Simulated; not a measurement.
# What PBE and HSE06 cost for ZnGeAsP

The system is a crystal of composition ZnGeAsP. A run at the HSE06 level (8 atoms, 4×4×4 k mesh) needed 4.7 min, on 4 threads of an Arm Neoverse V1.

Cell: 8 atoms, space group I2_12_12_1, edges of 6.749 Å, angles of 131.6°, 131.2° and 71.2°, 21.16 Å³ per atom. Single points with forces, stress and bands on a path, run with an electronic-structure code. Settings: no spin polarisation. Each run used 4 threads of an Arm Neoverse V1.
- PBE (plane waves to 420 eV with PAW; 6×6×6 mesh): 28 s; gap 0.79 eV, pressure 2.6 GPa, largest force 0.127 eV/Å
- r²SCAN (plane waves to 500 eV with PAW; 6×6×6 mesh): 35 s; gap 1.19 eV, pressure 0.0 GPa, largest force 0.002 eV/Å
- HSE06 (plane waves to 420 eV with PAW; 4×4×4 mesh; also fields on a grid): 4.7 min; gap 1.65 eV, pressure 0.7 GPa, largest force 0.204 eV/Å
- PBE0 (plane waves to 420 eV with PAW; 4×4×4 mesh; also fields on a grid): 4.8 min; gap 2.27 eV, pressure 0.5 GPa, largest force 0.209 eV/Å

No ratio to PBE is drawn for r²SCAN, HSE06 or PBE0, since the runs differ in settings.

Starting cell: 8 atoms, space group I2_12_12_1, edges of 6.832 Å, angles of 131.7°, 131.2° and 71.1°, 21.92 Å³ per atom. Relaxation of cell and atoms, run with an electronic-structure code. Settings: plane waves to 500 eV with PAW; a 6×6×6 k mesh; no spin polarisation. r²SCAN took 2.0 min on 4 threads of an Arm Neoverse V1. Result: relaxed volume 21.16 Å³/atom, gap 1.19 eV.

The HSE06 run was launched with `dft run input.yaml --threads 4 --pin off --max-ram 5529MiB --backend cpu --events-out ev --progress --plain --runs-dir out`.

Times are wall-clock times, each measured once on a shared host, where other jobs can slow it. The times of the program are those of a development build of December 2026. Gaps are read on the k mesh, which can miss the band edges. The results hold for the settings shown, and need not be converged.
